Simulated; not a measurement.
# Timings for Al2O3: PBEsol and HSE06

The system is a periodic cell of composition Al2O3. A run at the HSE06 level (120 atoms, 1×1×1 shifted k mesh) finished in 41 s, on one NVIDIA GB300 GPU and 8 threads of an Arm Neoverse V2. Every run below took under a minute.

Cell: 120 atoms, space group P1, edges of 9.548, 9.548 and 13.378 Å, angles of 90°, 90° and 120°, 8.80 Å³ per atom. Single points with forces, populations and analysis of states, run with an electronic-structure code. Settings: plane waves to 420 eV with PAW; a 1×1×1 shifted k mesh; no spin polarisation; symmetry off. Each run used one NVIDIA GB300 GPU and 8 threads of an Arm Neoverse V2.

| Method | Gap (eV) | Largest force (eV/Å) | Wall time | Notes |
| --- | --- | --- | --- | --- |
| PBEsol | 2.12 | 33.570 | 5.0 s | also stress |
| HSE06 | 3.62 | 33.863 | 41 s |  |

No ratio is drawn from the two times, since the runs differ in settings. The gap is 1.50 eV wider with HSE06 than with PBEsol. The forces show that the atoms are well away from equilibrium.

Each time is the wall time of a single run on a host shared with other jobs, which makes it rough. Other jobs may have used the GPU too. The program was a development build of December 2026, and later builds may differ in speed. Gaps are read on the k mesh, which can miss the band edges. The 1×1×1 mesh is coarse, and a denser one would cost more. The results hold for the settings shown, and need not be converged.
